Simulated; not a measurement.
# CH2FSi: results and run times by method

CH2FSi (SMILES C=[Si-]F) has 5 atoms, and is taken here with a charge of −1 and with spin multiplicity 1. A run at the CCSD(T)/def2-TZVPPD level (159 basis functions) finished in 18 s, on 2 threads of an Arm Neoverse V2. Every run below took under a minute.

Neighbour distances: Si–F 1.68 Å, Si–C 1.75 Å, C–H 1.09 Å. The geometry need not be a minimum. Single points, computed with an electronic-structure code. Settings: def2-TZVPPD (159 functions). Each run used 2 threads of an Arm Neoverse V2.
- PBE-D4: 1.2 s; energy −428.46396 hartree
- r²SCAN-D4: 2.5 s; energy −428.66180 hartree
- B3LYP-D4: 1.8 s; energy −428.78777 hartree
- PBE0-D4: 1.5 s; energy −428.48852 hartree, HOMO–LUMO gap 5.14 eV
- ωB97M-V: 5.0 s; energy −428.69447 hartree
- CCSD(T) (7 frozen orbitals): 18 s; energy −428.07479 hartree, correlation energy −0.58952 hartree

At the same numerical settings on the same kind of machine, r²SCAN-D4 took about 2.1 times as long as PBE-D4, ωB97M-V about 4.2 times and CCSD(T) about 15 times.

The CCSD(T) run was launched with `dft run in.yaml --threads 2 --pin off --events-out ev --progress --plain --max-ram 4352MiB`.

Each time is the wall time of a single run on a shared host, where other jobs can slow it. The times of the program are those of a development build of December 2026. Unless noted, its times include a search for a lower state from other starts. Results belong to these settings; their convergence is not shown here.
